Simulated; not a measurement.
# The cost of calculations on HfH3O3F

HfH3O3F (SMILES [OH][Hf]([OH])([OH])[F]) has 8 atoms, and is taken here as neutral and with spin multiplicity 3, which need not be its ground state. A run at the CCSD(T)/def2-SVP level (103 basis functions) needed 98 s, on 2 threads of an Arm Neoverse V1. Every run below took under five minutes.

Neighbour distances: Hf–F 2.00 Å, Hf–O 1.92 to 2.31 Å, O–H 0.95 to 0.97 Å. Single points, run with an electronic-structure code. Settings: unrestricted; core potential. Each one ran with 2 threads of an Arm Neoverse V1.
- MP2 (def2-TZVPP, 222 functions; 4 frozen orbitals): 15 s; energy −374.80015 hartree, correlation energy −1.24604 hartree
- CCSD(T) (def2-SVP, 103 functions; 4 frozen orbitals): 98 s; energy −374.09994 hartree, correlation energy −0.97332 hartree

No ratio is drawn from the two times, since the runs differ in settings.

Another geometry was used too. Neighbour distances: Hf–F 1.93 Å, Hf–O 1.92 Å, O–H 0.95 Å. Single point, run with an electronic-structure code. Settings: def2-TZVPD (230 functions); unrestricted; core potential. PBE0 took 70 s on 2 threads of an Arm Neoverse V1. Result: energy −375.16882 hartree.

The CCSD(T)/def2-SVP run was launched with `dft run input.yaml --threads 2 --pin off --max-ram 5220MiB --events-out events.jsonl --progress --plain --runs-dir runs`.

Times are wall-clock times, each measured once on a shared host, where other jobs can slow it. The program was a development build of December 2026, and later builds may differ in speed. Unless noted, its times include a search for a lower state from other starts. Results belong to these settings; their convergence is not shown here.
